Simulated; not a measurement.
# AlBNH6: results and run times by method

AlBNH6 (SMILES [BH2][AlH][NH3+]) has 9 atoms, and is taken here with a charge of +1 and with spin multiplicity 1. A run at the CCSD(T)/def2-TZVPP level (188 basis functions) took 32 s, on 2 threads of an Arm Neoverse V1. Every run below took under a minute.

Neighbour distances include: Al–N 2.01 Å, Al–B 2.12 Å, Al–H 1.57 Å, N–H 1.02 Å. Single points, run with an electronic-structure code. Settings: def2-TZVPP (188 functions). Each one ran with 2 threads of an Arm Neoverse V1.

| Method | Energy (hartree) | Correlation energy (hartree) | HOMO–LUMO gap (eV) | Wall time | Notes |
| --- | --- | --- | --- | --- | --- |
| PBE-D4 | −325.15056 | – | – | 1.9 s |  |
| r²SCAN-D4 | −325.32726 | – | – | 4.1 s |  |
| B3LYP-D4 | −325.45222 | – | – | 2.7 s |  |
| PBE0-D4 | −325.19117 | – | 5.52 | 2.7 s |  |
| ωB97M-V | −325.34136 | – | – | 8.5 s |  |
| CCSD(T) | −324.79445 | −0.44248 | – | 32 s | 7 frozen orbitals |

On like hardware and at like settings, r²SCAN-D4 took about 2.1 times as long as PBE-D4, ωB97M-V about 4.5 times and CCSD(T) about 17 times.

The CCSD(T) run was launched with `dft run in.yaml --threads 2 --pin off --events-out ev --progress --plain --max-ram 4352MiB`.

Each time is the wall time of a single run on a shared host, where other jobs can slow it. The program was a development build of December 2026, and later builds may differ in speed. Unless noted, its times include a search for a lower state from other starts. Results belong to these settings; their convergence is not shown here.
